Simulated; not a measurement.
# Timings for SnH2OCl4: PBE and B3LYP

SnH2OCl4 has 8 atoms, and is taken here as neutral and with spin multiplicity 1. A geometry optimisation at the B3LYP-D4/def2-SVP level (122 basis functions) took 43 s, on 4 threads of an AMD EPYC 7R43 (Zen 3). Every run below took under a minute.

Neighbour distances at the start: Sn–Cl 2.33 to 2.35 Å, Sn–O 1.97 Å, Cl–H 1.33 Å, O–H 0.97 Å. No bond of normal length joins SnHOCl3 and HCl, which come within 2.20 Å. Geometry optimisation, run with an electronic-structure code. Settings: def2-SVP (122 functions); core potential. B3LYP-D4 took 43 s on 4 threads of an AMD EPYC 7R43 (Zen 3). Result: energy −2131.17564 hartree, dipole 2.48 D.

Neighbour distances at the start: Sn–Cl 2.34 to 2.36 Å, Sn–O 1.98 Å, Cl–H 1.34 Å, O–H 0.98 Å. No bond of normal length joins SnHOCl3 and HCl, which come within 2.20 Å. Geometry optimisation, computed with an electronic-structure code. Settings: def2-SVP (122 functions); core potential. PBE took 7.8 s on 4 threads of an Intel Xeon 6975P-C (Granite Rapids). Result: energy −2130.19692 hartree, dipole 2.13 D.

The B3LYP-D4 run was launched with `dft run input.yaml --threads 4 --pin off --max-ram 5120MiB --backend cpu --events-out ev --progress --plain --runs-dir out`.

Each time is the wall time of a single run on a shared host, where other jobs can slow it. The program was a development build of December 2026, and later builds may differ in speed. Unless noted, its times include a search for a lower state from other starts. Results belong to these settings; their convergence is not shown here.
